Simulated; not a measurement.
# B4P4 at 10 levels of theory: results, times and hardware

B4P4 has 8 atoms, and is taken here with a charge of +1 and with spin multiplicity 2. A run at the CCSD(T)/def2-SVP level (128 basis functions) needed 37 s, on 4 threads of an Arm Neoverse V1, building on an earlier run. Every run below took under five minutes.

Neighbour distances: B–P 1.80 Å. Single points, computed with an electronic-structure code. Settings: unrestricted; no search from other starts. Each one ran with 4 threads of an Arm Neoverse V1.

| Method | Basis | Energy (hartree) | Correlation energy (hartree) | Wall time | Notes |
| --- | --- | --- | --- | --- | --- |
| BLYP-D4 | def2-TZVP (272 functions) | −1464.57037 | – | 8.0 s | started from an earlier run |
| PBE-D4 | def2-TZVP (272 functions) | −1463.81394 | – | 9.0 s | started from an earlier run; also forces |
| r²SCAN-D4 | def2-TZVP (272 functions) | −1464.40604 | – | 18 s | started from an earlier run |
| HF | 6-31G (88 functions) | −1461.08949 | – | 1.2 s |  |
| B3LYP-D4 | 6-31G (88 functions) | −1464.37138 | – | 3.0 s |  |
| PBE0-D4 | def2-TZVP (272 functions) | −1463.91871 | – | 23 s | started from an earlier run |
| ωB97X-V | def2-TZVP (272 functions) | −1464.28362 | – | 1.8 min | started from an earlier run |
| MP2 | def2-TZVP (272 functions) | −1462.31325 | −0.89873 | 15 s | 24 frozen orbitals; started from an earlier run |
| RPA@PBE | def2-TZVP (272 functions) | −1462.84140 | −1.52550 | 14 s | 24 frozen orbitals; started from an earlier run |
| CCSD(T) | def2-SVP (128 functions) | −1461.69081 | −0.85465 | 37 s | 24 frozen orbitals; started from an earlier run |

At the same numerical settings on the same kind of machine, B3LYP-D4/6-31G took about 2.5 times as long as HF/6-31G. No ratio to HF/6-31G is drawn for the other higher levels, since the runs differ in settings. ⟨S²⟩ of the unrestricted determinant reaches 1.03, against 0.75 for a pure spin state.

The CCSD(T)/def2-SVP run was launched with `dft run in.yaml --threads 4 --pin off --events-out ev --progress --plain --max-ram 4787MiB`.

Times are wall-clock times, each measured once on a host shared with other jobs, which makes it rough. The times of the program are those of a development build of December 2026. Results belong to these settings; their convergence is not shown here.
